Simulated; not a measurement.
The cost of calculations on C6H15Ga

C6H15Ga has 22 atoms, and is taken here as neutral and with spin multiplicity 1. A run at the RPA@PBE/def2-TZVP level (324 basis functions) finished in 16 s, on 4 threads of an Arm Neoverse V2, building on an earlier run. Every run below took under a minute.

Neighbour distances: Ga–C 1.99 to 2.02 Å, C–C 1.53 to 1.54 Å, C–H 1.11 to 1.12 Å. Single points, run with an electronic-structure code. Settings: def2-TZVP (324 functions); no search from other starts; started from an earlier run. Each one ran with 4 threads of an Arm Neoverse V2.

Method     Energy (hartree)  Correlation energy (hartree)  HOMO–LUMO gap (eV)  Dipole (D)  Wall time  Notes
PBE-D4     −2161.98641       –                             3.97                0.19        6.0 s      also forces
r²SCAN-D4  −2162.44956       –                             4.41                –           9.5 s
B3LYP-D4   −2162.70295       –                             5.44                –           9.0 s
LC-ωPBE    −2162.21728       –                             10.60               –           6.5 s
PBE0-D4    −2162.07156       –                             5.91                –           12 s
B2PLYP     −2161.99372       –                             –                   –           14 s       15 frozen orbitals
MP2        −2160.53222       −1.27086                      –                   –           11 s       15 frozen orbitals
RPA@PBE    −2161.28264       −2.10455                      –                   –           16 s       15 frozen orbitals

No ratio to PBE-D4 is drawn for the higher levels, since the runs differ in settings.

The RPA@PBE run was launched with:
    dft run in.yaml --threads 4 --pin off --events-out ev --progress --plain --max-ram 4787MiB

Each time is the wall time of a single run on a host shared with other jobs, which makes it rough. The program was a development build of December 2026, and later builds may differ in speed. The results hold for the settings shown, and need not be converged.
